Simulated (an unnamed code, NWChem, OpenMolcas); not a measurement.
# Timings for C2H3Ge: PBE, CCSD(T) and more

C2H3Ge has 6 atoms, and is taken here with a charge of −1 and with spin multiplicity 1. A run at the CCSD(T)/def2-SVPD level (102 basis functions) needed 38 s in the unnamed code, on 1 thread of an Arm Neoverse V1. Every run below took under five minutes.

Neighbour distances: Ge–C 1.90 Å, C–C 1.21 Å, Ge–H 1.53 Å. Single points, computed with the unnamed code. Settings: def2-SVPD (102 functions). Each run used 1 thread of an Arm Neoverse V1.

| Method | Energy (hartree) | Correlation energy (hartree) | HOMO–LUMO gap (eV) | Wall time | Notes |
| --- | --- | --- | --- | --- | --- |
| BLYP | −2154.63477 | – | 2.80 | 7.5 s |  |
| PBE | −2154.18953 | – | 2.89 | 6.9 s |  |
| r²SCAN | −2154.55762 | – | 3.80 | 13 s |  |
| HF | −2152.43093 | – | 9.23 | 3.9 s |  |
| B3LYP | −2154.66631 | – | 4.34 | 8.7 s |  |
| CAM-B3LYP | −2154.68942 | – | 6.78 | 9.9 s |  |
| ωB97M-V | −2154.46458 | – | 8.00 | 61 s |  |
| B2PLYP | −2154.15602 | – | – | 13 s | 11 frozen orbitals |
| MP2 | −2152.93361 | −0.50268 | – | 5.1 s | 11 frozen orbitals |
| RPA@PBE | −2153.18397 | −0.79288 | – | 15 s | 11 frozen orbitals |
| CCSD(T) | −2152.97464 | −0.54370 | – | 38 s | 11 frozen orbitals |

With matching settings and hardware, B2PLYP took about 1.7 times as long as BLYP, MP2 about 0.68 times and RPA@PBE about 2.0 times. A ratio under one can come from fewer iterations or a quieter host. No ratio to BLYP is drawn for r²SCAN or CCSD(T), because of different settings or possibly different loads on the hosts. The highest filled level lies above zero in at least one run, where the extra charge is then held only by the finite basis. MP2 gives 92 % of the correlation energy of CCSD(T).

The geometry is the same as above. Single points, computed with OpenMolcas 26.06. Settings: def2-SVPD (102 functions). Each one ran with 1 thread of an Intel Xeon Platinum 8375C (Ice Lake).

| Method | Energy (hartree) | Correlation energy (hartree) | HOMO–LUMO gap (eV) | Notes |
| --- | --- | --- | --- | --- |
| PBE | −2154.18953 | – | 2.89 |  |
| r²SCAN | −2154.55750 | – | 3.80 |  |
| HF | −2152.43093 | – | 9.23 |  |
| B3LYP | −2154.66631 | – | 4.35 |  |
| B2PLYP | −2154.15602 | – | – | 11 frozen orbitals |
| MP2 | −2152.93361 | −0.50268 | – | 11 frozen orbitals |
| CCSD(T) | −2152.97464 | −0.54370 | – | 11 frozen orbitals; Cholesky decomposition |

The highest filled level lies above zero in at least one run, where the extra charge is then held only by the finite basis.

The geometry is the same as above. Single points, computed with NWChem 7.3.0. Settings: def2-SVPD (102 functions).

| Method | Energy (hartree) | Correlation energy (hartree) | HOMO–LUMO gap (eV) | Hardware | Notes |
| --- | --- | --- | --- | --- | --- |
| SVWN5 | −2150.72775 | – | 2.87 | 1 thread, AMD EPYC 9R45 (Zen 5) |  |
| HF | −2152.43093 | – | – | 1 thread, Intel Xeon Platinum 8488C (Sapphire Rapids) |  |
| B3LYP | −2154.66632 | – | 4.35 | 1 thread, AMD EPYC 9R45 (Zen 5) |  |
| MP2 | −2152.93361 | −0.50268 | – | 1 thread, Intel Xeon Platinum 8488C (Sapphire Rapids) | 11 frozen orbitals |
| CCSD(T) | −2152.97464 | −0.54370 | – | 1 thread, Intel Xeon Platinum 8488C (Sapphire Rapids) | 11 frozen orbitals |

The highest filled level lies above zero in at least one run, where the extra charge is then held only by the finite basis. MP2 gives 92 % of the correlation energy of CCSD(T).

The CCSD(T) (unnamed code) run was launched with `dft run molecule.yaml --threads 1 --pin off --max-ram 3480MiB --events-out events.jsonl --progress --plain --runs-dir runs`.

Times are wall-clock times, each measured once on a host shared with other jobs, which makes it rough. The times of the unnamed code are those of a development build of December 2026. Unless noted, its times include a search for a lower state from other starts. The results hold for the settings shown, and need not be converged.
